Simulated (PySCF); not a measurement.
# C4H11BP: results and run times by method

C4H11BP (SMILES P[BH2-]C1CCC1) has 17 atoms, and is taken here with a charge of −1 and with spin multiplicity 1. An NMR calculation at the PBE0/def2-SVPD level (212 basis functions) took 27 s in PySCF, on 1 thread of an Intel Xeon Platinum 8375C (Ice Lake). Every run below took under a minute.

Neighbour distances include: B–P 2.01 Å, C–C 1.53 to 1.55 Å, B–C 1.63 Å, P–H 1.39 Å. NMR calculations, computed with PySCF 2.14.0 (with in-house routines). Settings: density fitting. Each one ran with 1 thread of an Intel Xeon Platinum 8375C (Ice Lake).

| Method | Basis | Mean C shielding (ppm) | Mean H shielding (ppm) | HOMO–LUMO gap (eV) | Wall time | Notes |
| --- | --- | --- | --- | --- | --- | --- |
| BP86 | pcSseg-1 (164 functions) | 149.8 | 30.21 | 4.59 | 34 s | also field gradients and a triplet excitation |
| KT2 | cc-pVDZ (143 functions) | 163.8 | 30.12 | 4.65 | 22 s |  |
| PBE0 | def2-SVPD (212 functions) | 167.8 | 30.44 | 5.44 | 27 s | also field gradients |

No ratio to BP86/pcSseg-1 is drawn for PBE0/def2-SVPD, since the runs differ in settings.

Times are wall-clock times, each measured once on a host shared with other jobs, which makes it rough. The results hold for the settings shown, and need not be converged.
